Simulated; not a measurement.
# C6H9ClO6Si at 3 levels of theory: results, times and hardware

C6H9ClO6Si has 23 atoms, and is taken here with a charge of +1 and with spin multiplicity 2. A run at the PBE0-D4/def2-SVP level (249 basis functions) needed 19 s, on 4 threads of an Arm Neoverse V2. Every run below took under a minute.

Neighbour distances include: Si–Cl 2.03 Å, Si–O 1.67 Å, C–O 1.20 to 1.37 Å, C–C 1.50 Å. Single points, run with an electronic-structure code. Settings: unrestricted; no search from other starts. Each run used 4 threads of an Arm Neoverse V2.
- PBE-D4 (def2-SVP, 249 functions; started from an earlier run): 8.0 s; energy −1433.19047 hartree
- PBE0-D4 (def2-SVP, 249 functions): 19 s; energy −1433.23122 hartree
- r²SCAN50 (cc-pVDZ, 249 functions): 25 s; energy −1434.39704 hartree

No ratio to PBE-D4/def2-SVP is drawn for PBE0-D4/def2-SVP or r²SCAN50/cc-pVDZ, since the runs differ in settings.

The PBE0-D4/def2-SVP run was launched with `dft run in.yaml --threads 4 --pin off --events-out ev --progress --plain --max-ram 6963MiB`.

Each time is the wall time of a single run on a host shared with other jobs, which makes it rough. The times of the program are those of a development build of December 2026. Results belong to these settings; their convergence is not shown here.
